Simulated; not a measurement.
# The cost of calculations on B2Cl

B2Cl has 3 atoms, and is taken here with a charge of +1 and with spin multiplicity 5, which need not be its ground state. A run at the CCSD(T)/def2-QZVPP level (184 basis functions) needed 20 s, on 4 threads of an Arm Neoverse V2. Every run below took under five minutes.

Neighbour distances: B–Cl 1.68 Å, B–B 1.52 Å. Single points, run with an electronic-structure code. Settings: unrestricted.

| Method | Basis | Energy (hartree) | Correlation energy (hartree) | Wall time | Hardware | Notes |
| --- | --- | --- | --- | --- | --- | --- |
| PBE | cc-pVDZ (46 functions) | −508.99907 | – | 14 s | 1 thread, AMD EPYC |  |
| r²SCAN | cc-pVDZ (46 functions) | −509.21200 | – | 13 s | 1 thread, AMD EPYC |  |
| HF | cc-pVDZ (46 functions) | −508.32757 | – | 2.7 s | 1 thread, AMD EPYC |  |
| B3LYP | cc-pVDZ (46 functions) | −509.28289 | – | 3.9 s | 1 thread, AMD EPYC |  |
| PBE0 | cc-pVDZ (46 functions) | −509.04911 | – | 3.6 s | 1 thread, AMD EPYC |  |
| ωB97M-V | cc-pVDZ (46 functions) | −509.21979 | – | 8.0 s | 1 thread, AMD EPYC |  |
| B2PLYP | cc-pVDZ (46 functions) | −509.06344 | – | 4.0 s | 1 thread, AMD EPYC | 7 frozen orbitals |
| MP2 | cc-pVDZ (46 functions) | −508.52187 | −0.19429 | 2.7 s | 1 thread, AMD EPYC | 7 frozen orbitals |
| RPA@PBE | cc-pVDZ (46 functions) | −508.69378 | −0.38795 | 15 s | 1 thread, AMD EPYC | 7 frozen orbitals |
| CCSD(T) | cc-pVDZ (46 functions) | −508.56399 | −0.23642 | 15 s | 1 thread, AMD EPYC | 7 frozen orbitals |
| CCSD(T) | cc-pVTZ (94 functions) | −508.66659 | −0.30994 | 4.4 s | 1 × NVIDIA H100 + 2 threads, AMD EPYC 7R13 (Zen 3) | 7 frozen orbitals |
| CCSD(T) | def2-QZVPP (184 functions) | −508.69891 | −0.33329 | 20 s | 4 threads, Arm Neoverse V2 | 7 frozen orbitals |
| CCSDT(Q) | cc-pVDZ (46 functions) | −508.56578 | −0.23821 | 96 s | 1 thread, AMD EPYC | 7 frozen orbitals |

No ratio to PBE/cc-pVDZ is drawn for the higher levels, because of different hardware or settings or searches for a lower state. CCSDT(Q)/cc-pVDZ lies 1.79 millihartree below CCSD(T)/cc-pVDZ. A busy host probably lengthened several of these runs.

The CCSD(T)/def2-QZVPP run was launched with `dft run in.yaml --threads 4 --pin off --events-out ev --progress --plain --max-ram 9574MiB`.

Times are wall-clock times, each measured once on a host shared with other jobs, which makes it rough. Other jobs may have used the GPU too. The program was a development build of December 2026, and later builds may differ in speed. Unless noted, its times include a search for a lower state from other starts. Results belong to these settings; their convergence is not shown here.
